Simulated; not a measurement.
# What r²SCAN and CCSD(T) cost for C2H4In

C2H4In (SMILES C=[CH][InH+]) has 7 atoms, and is taken here with a charge of +1 and with spin multiplicity 1. A run at the CCSD(T)/def2-TZVP level (136 basis functions) finished in 50 s, on 1 thread of an Intel Xeon at 2.5 GHz (Skylake/Cascade Lake). Every run below took under a minute.

Neighbour distances: In–C 2.08 Å, C–C 1.34 Å, In–H 1.68 Å, C–H 1.09 to 1.10 Å. Single points, computed with an electronic-structure code. Settings: core potential. Each run used 1 thread of an Intel Xeon at 2.5 GHz (Skylake/Cascade Lake).

| Method | Basis | Energy (hartree) | Correlation energy (hartree) | HOMO–LUMO gap (eV) | Wall time | Notes |
| --- | --- | --- | --- | --- | --- | --- |
| PBE0 | def2-TZVPD (166 functions) | −268.37039 | – | 6.11 | 14 s | also forces |
| CCSD(T) | def2-TZVP (136 functions) | −267.63620 | −0.61626 | – | 50 s | 6 frozen orbitals |

No ratio is drawn from the two times, since the runs differ in settings.

Another geometry was used too. Neighbour distances: In–C 2.32 Å, C–C 1.30 Å, In–H 1.83 Å, C–H 1.08 to 1.09 Å. Single point, computed with an electronic-structure code. Settings: def2-SVP (74 functions); no search from other starts; core potential. r²SCAN-D4 took 3.6 s on 1 thread of an Intel Xeon at 2.5 GHz (Skylake/Cascade Lake). Result: energy −268.37616 hartree.

The CCSD(T)/def2-TZVP run was launched with `dft run input.yaml --threads 1 --pin off --max-ram 2610MiB --events-out events.jsonl --progress --plain --runs-dir runs`.

Times are wall-clock times, each measured once on a shared host, where other jobs can slow it. The times of the program are those of a development build of December 2026. Unless noted, its times include a search for a lower state from other starts. The results hold for the settings shown, and need not be converged.
